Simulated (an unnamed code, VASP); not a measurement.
# Timings for K3ScF6: PBEsol and r²SCAN

The system is a crystal of composition K3ScF6. A relaxation of cell and atoms at the r²SCAN+rVV10 level (10 atoms, 4×4×4 k mesh) needed 1.8 min in the unnamed code, on 4 threads of an Arm Neoverse V1.

Starting cell: 10 atoms, space group R3, edges of 6.308 Å, angles of 59.5°, 17.54 Å³ per atom. Relaxation of cell and atoms, run with the unnamed code. Settings: plane waves to 500 eV with PAW; a 4×4×4 k mesh; no spin polarisation. r²SCAN+rVV10 took 1.8 min on 4 threads of an Arm Neoverse V1. Result: relaxed volume 17.02 Å³/atom, gap 7.50 eV.

The cell is the same as at the start above. Single point with forces and stress, run with VASP 6.6.1. Settings: plane waves to 600 eV with PAW (F, K_sv, Sc_sv); a 4×4×4 k mesh; no spin polarisation; PBEsol. Result: gap 6.69 eV, pressure 0.2 GPa, largest force 0.071 eV/Å.

The r²SCAN+rVV10 run was launched with `dft run input.yaml --threads 4 --pin off --max-ram 4608MiB --backend cpu --events-out ev --progress --plain --runs-dir out`.

Each time is the wall time of a single run on a host shared with other jobs, which makes it rough. The times of the unnamed code are those of a development build of December 2026. Gaps are read on the k mesh, which can miss the band edges. The results hold for the settings shown, and need not be converged.
